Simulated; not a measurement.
# Si2NH7O2 at 2 levels of theory: results, times and hardware

Si2NH7O2 has 12 atoms, and is taken here with a charge of −1 and with spin multiplicity 2. A run at the HSE06-D4/def2-mTZVP level (132 basis functions) finished in 19 s, on 4 threads of an Arm Neoverse V2.

Neighbour distances include: Si–Si 2.34 Å, Si–O 1.64 Å, Si–N 1.72 Å, Si–H 1.49 Å. Single point with forces, computed with an electronic-structure code. Settings: def2-mTZVP (132 functions); unrestricted. HSE06-D4 took 19 s on 4 threads of an Arm Neoverse V2. Result: energy −788.04943 hartree.

Another geometry was used too. Neighbour distances: Si–O 2.05 Å, Si–N 2.15 Å, O–H 1.20 Å, N–H 1.26 Å. No bond of normal length joins its 5 pieces, which come within 1.86 Å. The geometry need not be a minimum. Single point with forces, computed with an electronic-structure code. Settings: def2-TZVP (209 functions); unrestricted; scalar-relativistic. LDA took 2.2 s on 4 threads of an Arm Neoverse V2. Result: energy −785.65762 hartree.

The HSE06-D4/def2-mTZVP run was launched with `dft run in.yaml --threads 4 --pin off --events-out ev --progress --plain --max-ram 10444MiB`.

Each time is the wall time of a single run on a host shared with other jobs, which makes it rough. The times of the program are those of a development build of December 2026. Unless noted, its times include a search for a lower state from other starts. Results belong to these settings; their convergence is not shown here.
